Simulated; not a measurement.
# How long does CCSD(T) take for SnH2F?

SnH2F has 4 atoms, and is taken here with a charge of +1 and with spin multiplicity 1. A run at the CCSD(T)/def2-TZVPP level (109 basis functions) took 8.0 s, on 2 threads of an Arm Neoverse V1. Every run below took under ten seconds.

Neighbour distances: Sn–F 2.38 Å, Sn–H 1.76 Å, F–H 0.93 Å. Single points, computed with an electronic-structure code. Settings: def2-TZVPP (109 functions); core potential. Hardware for each run: 2 threads of an Arm Neoverse V1.

| Method | Energy (hartree) | Correlation energy (hartree) | HOMO–LUMO gap (eV) | Wall time | Notes |
| --- | --- | --- | --- | --- | --- |
| PBE-D4 | −315.00903 | – | – | 0.80 s |  |
| r²SCAN-D4 | −315.13975 | – | – | 1.7 s |  |
| B3LYP-D4 | −315.18911 | – | – | 1.0 s |  |
| PBE0-D4 | −315.01552 | – | 4.49 | 0.95 s |  |
| ωB97M-V | −315.02945 | – | – | 3.6 s |  |
| CCSD(T) | −314.31533 | −0.57049 | – | 8.0 s | 5 frozen orbitals |

On like hardware and at like settings, ωB97M-V took about 2.2 times as long as r²SCAN-D4, and CCSD(T) about 4.8 times. No ratio to r²SCAN-D4 is drawn for PBE0-D4, because of a very short run.

The CCSD(T) run was launched with `dft run in.yaml --threads 2 --pin off --events-out ev --progress --plain --max-ram 4352MiB`.

Times are wall-clock times, each measured once on a host shared with other jobs, which makes it rough. The program was a development build of December 2026, and later builds may differ in speed. Unless noted, its times include a search for a lower state from other starts. Results belong to these settings; their convergence is not shown here.
